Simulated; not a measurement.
# How long does PBE0 take for C3H9BOSi?

C3H9BOSi (SMILES BC[SiH2]C(=C)O) has 15 atoms, and is taken here as neutral and with spin multiplicity 1. A geometry optimisation at the PBE0/def2-SVP level (133 basis functions) finished in 2.2 min, on 2 threads of an Arm Neoverse V1. Every run below took under five minutes.

Neighbour distances at the start include: Si–C 1.86 to 1.88 Å, C–O 1.44 Å, C–C 1.26 Å, B–C 1.53 Å. Geometry optimisations, run with an electronic-structure code. Settings: def2-SVP (133 functions).

| Method | Energy (hartree) | Dipole (D) | Wall time | Hardware |
| --- | --- | --- | --- | --- |
| HF | −507.03195 | 1.62 | 38 s | 2 threads, Intel Xeon 6975P-C (Granite Rapids) |
| PBE0 | −508.61771 | 1.66 | 2.2 min | 2 threads, Arm Neoverse V1 |

No cost ratio is given, since the runs differ in hardware and settings.

The PBE0 run was launched with `dft run input.yaml --threads 2 --pin off --max-ram 3072MiB --backend cpu --events-out ev --progress --plain --runs-dir out`.

Each time is the wall time of a single run on a shared host, where other jobs can slow it. The program was a development build of December 2026, and later builds may differ in speed. Unless noted, its times include a search for a lower state from other starts. Results belong to these settings; their convergence is not shown here.
